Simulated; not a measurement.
# C2H5NOSi at 8 levels of theory: results, times and hardware

C2H5NOSi (SMILES CO[SiH]1C=N1) has 10 atoms, and is taken here as neutral and with spin multiplicity 1. A run at the CCSD(T)/def2-TZVPP level (236 basis functions) took 1.9 min, on 4 threads of an Arm Neoverse V1.

Neighbour distances include: Si–O 1.62 Å, Si–N 1.77 Å, Si–C 1.76 Å, C–O 1.41 Å. Single points, run with an electronic-structure code. Each run used 4 threads of an Arm Neoverse V1.

| Method | Basis | Energy (hartree) | Correlation energy (hartree) | HOMO–LUMO gap (eV) | Dipole (D) | Wall time | Notes |
| --- | --- | --- | --- | --- | --- | --- | --- |
| PBE-D4 | def2-TZVPP (236 functions) | −498.36421 | – | 3.27 | 2.30 | 2.1 s | also forces |
| r²SCAN-D4 | def2-TZVPP (236 functions) | −498.61654 | – | 3.71 | 2.39 | 4.4 s | also forces |
| PBE0-D4 | def2-TZVPP (236 functions) | −498.39826 | – | 5.72 | – | 2.6 s |  |
| ωB97M-V | def2-TZVPP (236 functions) | −498.66200 | – | 10.24 | 2.61 | 10 s | also forces |
| ωB97X-V | def2-TZVPP (236 functions) | −498.64395 | – | 10.46 | – | 7.0 s |  |
| B2PLYP | def2-TZVPP (236 functions) | −498.47641 | – | – | – | 4.9 s | 9 frozen orbitals |
| MP2 | def2-QZVPP (448 functions) | −497.91638 | −0.93273 | – | – | 19 s | 9 frozen orbitals |
| CCSD(T) | def2-TZVPP (236 functions) | −497.90421 | −0.93996 | – | – | 1.9 min | 9 frozen orbitals |

With matching settings and hardware, r²SCAN-D4/def2-TZVPP took about 2.1 times as long as PBE-D4/def2-TZVPP, and ωB97M-V/def2-TZVPP about 4.7 times. No ratio to PBE-D4/def2-TZVPP is drawn for the other higher levels, since the runs differ in settings.

The CCSD(T)/def2-TZVPP run was launched with `dft run in.yaml --threads 4 --pin off --events-out ev --progress --plain --max-ram 10444MiB`.

Times are wall-clock times, each measured once on a shared host, where other jobs can slow it. The times of the program are those of a development build of December 2026. Unless noted, its times include a search for a lower state from other starts. The results hold for the settings shown, and need not be converged.
